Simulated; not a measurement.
# C2H3F2 at 5 levels of theory: results, times and hardware

C2H3F2 has 7 atoms, and is taken here with a charge of +1 and with spin multiplicity 1. A run at the B3LYP-D4/def2-TZVPP level (166 basis functions) took 3.1 s, on 2 threads of an Arm Neoverse V1. Every run below took under a minute.

Neighbour distances: C–F 1.26 Å, F–H 0.94 Å, C–H 1.09 Å. No bond of normal length joins HF, C and CH2F, which come within 1.71 Å. Single points, run with an electronic-structure code. Settings: def2-TZVPP (166 functions). Hardware for each run: 2 threads of an Arm Neoverse V1.
- PBE-D4: 3.3 s; energy −276.86275 hartree
- r²SCAN-D4: 9.0 s; energy −277.00636 hartree
- B3LYP-D4: 3.1 s; energy −277.14932 hartree
- PBE0-D4: 4.4 s; energy −276.84133 hartree, HOMO–LUMO gap 1.38 eV
- ωB97M-V: 14 s; energy −277.03934 hartree

At the same numerical settings on the same kind of machine, r²SCAN-D4 took about 2.8 times as long as PBE-D4, and ωB97M-V about 4.3 times.

The B3LYP-D4 run was launched with `dft run in.yaml --threads 2 --pin off --events-out ev --progress --plain --max-ram 4352MiB`.

Times are wall-clock times, each measured once on a host shared with other jobs, which makes it rough. The program was a development build of December 2026, and later builds may differ in speed. Unless noted, its times include a search for a lower state from other starts. The results hold for the settings shown, and need not be converged.
